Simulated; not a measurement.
# C5H15NZn: results and run times by method

C5H15NZn has 22 atoms, and is taken here as neutral and with spin multiplicity 1. A run at the CCSD(T)/def2-TZVPP level finished in 27 s, on one NVIDIA H100 GPU and 4 threads of an AMD EPYC 7R13 (Zen 3). Every run below took under a minute.

Neighbour distances: Zn–N 2.31 Å, Zn–C 1.98 Å, C–N 1.45 Å, C–H 1.10 to 1.11 Å. Single points, computed with an electronic-structure code. Settings: def2-TZVPP. Each run used one NVIDIA H100 GPU and 4 threads of an AMD EPYC 7R13 (Zen 3).

| Method | Energy (hartree) | Dipole (D) | Wall time | Notes |
| --- | --- | --- | --- | --- |
| PBE-D4 | −2033.17812 | 3.41 | 4.8 s | also forces |
| r²SCAN-D4 | −2033.62230 | 3.49 | 7.0 s | also forces |
| B3LYP-D4 | −2033.88502 | 3.51 | 8.0 s | also forces |
| PBE0-D4 | −2033.23807 | 3.53 | 9.4 s | also forces |
| ωB97M-V | −2033.53998 | 3.56 | 16 s | also forces |
| PBE-QIDH | −2032.94787 | – | 15 s |  |
| MP2 | −2032.03653 | – | 6.6 s |  |
| CCSD(T) | −2032.12183 | – | 27 s |  |

No ratio to PBE-D4 is drawn for the higher levels, because of different settings or a GPU on a shared host.

Each time is the wall time of a single run on a shared host, where other jobs can slow it. Other jobs may have used the GPU too. The program was a development build of December 2026, and later builds may differ in speed. Unless noted, its times include a search for a lower state from other starts. The results hold for the settings shown, and need not be converged.
